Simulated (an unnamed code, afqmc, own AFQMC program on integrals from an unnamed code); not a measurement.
# How long does AFQMC/HF take for AlH3F?

AlH3F has 5 atoms, and is taken here as neutral and with spin multiplicity 2. A run at the AFQMC/HF/cc-pVTZ level (106 basis functions) took 90 s in afqmc, on one NVIDIA H100 GPU and 2 threads of an AMD EPYC 7R13 (Zen 3), building on an earlier run.

Neighbour distances: Al–H 1.59 to 1.77 Å, F–H 1.04 Å. The geometry need not be a minimum. Single points, computed with the unnamed code.

| Method | Basis | Energy (hartree) | Correlation energy (hartree) | Hardware | Notes |
| --- | --- | --- | --- | --- | --- |
| PBE | cc-pVDZ (47 functions) | −343.73868 | – | 1 thread, Arm Neoverse V1 | unrestricted |
| r²SCAN | cc-pVDZ (47 functions) | −343.90812 | – | 1 thread, Arm Neoverse V1 | unrestricted |
| HF | cc-pVDZ (47 functions) | −343.00980 | – | 1 thread, Arm Neoverse V1 | unrestricted |
| B3LYP | cc-pVDZ (47 functions) | −344.00464 | – | 1 thread, Arm Neoverse V1 | unrestricted |
| HSE06 | cc-pVDZ (47 functions) | −343.75507 | – | 1 thread, Arm Neoverse V1 | unrestricted |
| ωB97M-V | cc-pVDZ (47 functions) | −343.91666 | – | 1 thread, Arm Neoverse V1 | unrestricted |
| B2PLYP | cc-pVDZ (47 functions) | −343.77805 | – | 1 thread, Arm Neoverse V1 | 6 frozen orbitals; unrestricted |
| MP2 | cc-pVDZ (47 functions) | −343.27762 | −0.26782 | 1 thread, Arm Neoverse V1 | 6 frozen orbitals; unrestricted; also forces |
| RPA@PBE | cc-pVDZ (47 functions) | −343.44513 | −0.45823 | 1 thread, Arm Neoverse V1 | 6 frozen orbitals; unrestricted |
| SC-NEVPT2(3,3) | cc-pVDZ (47 functions) | −343.27810 | – | 1 thread, Arm Neoverse V1 | frozen core; restricted open-shell |
| CCSD(T) | cc-pVDZ (47 functions) | −343.30609 | −0.29628 | 1 thread, Arm Neoverse V1 | 6 frozen orbitals; unrestricted |
| CCSD(T) | def2-QZVPP (217 functions) | −343.48639 | −0.41149 | 1 × NVIDIA H100 + 1 thread, AMD EPYC 7R13 (Zen 3) | 6 frozen orbitals; unrestricted |
| CCSDT | 6-31G (28 functions) | −343.12316 | −0.18715 | 1 thread, Arm Neoverse V1 | 6 frozen orbitals; restricted open-shell |
| CCSDT(Q) | cc-pVDZ (47 functions) | −343.30730 | −0.29750 | 1 thread, Arm Neoverse V1 | 6 frozen orbitals; unrestricted |

No ratio to PBE/cc-pVDZ is drawn for the higher levels, because of different hardware or settings or searches for a lower state. CCSDT(Q)/cc-pVDZ lies 1.21 millihartree below CCSD(T)/cc-pVDZ.

The geometry is the same as above. Single point, computed with afqmc (an in-house AFQMC program). Settings: cc-pVTZ (106 functions); unrestricted; 13 correlated electrons; integrals made beforehand. AFQMC/HF (phaseless, with the HF trial state; statistical error 1.01 millihartree) took 90 s on one NVIDIA H100 GPU and 2 threads of an AMD EPYC 7R13 (Zen 3). Result: energy −343.44429 hartree.

The AFQMC/HF/cc-pVTZ run was launched with `afqmc ham --method phaseless --trial hf --walkers 900 --populations 10 --least-time 40 --time-step 0.005 --steps-per-block 20 --equilibration-blocks 112 --max-blocks 4000 --target-error 0.0010500000000000002 --factor-cut 1e-05 --start spin_pure --seed 6339 --taylor-order 6`.

Times are wall-clock times, each measured once on a host shared with other jobs, which makes it rough. Other jobs may have used the GPU too. The unnamed code was a development build of December 2026. Results belong to these settings; their convergence is not shown here.
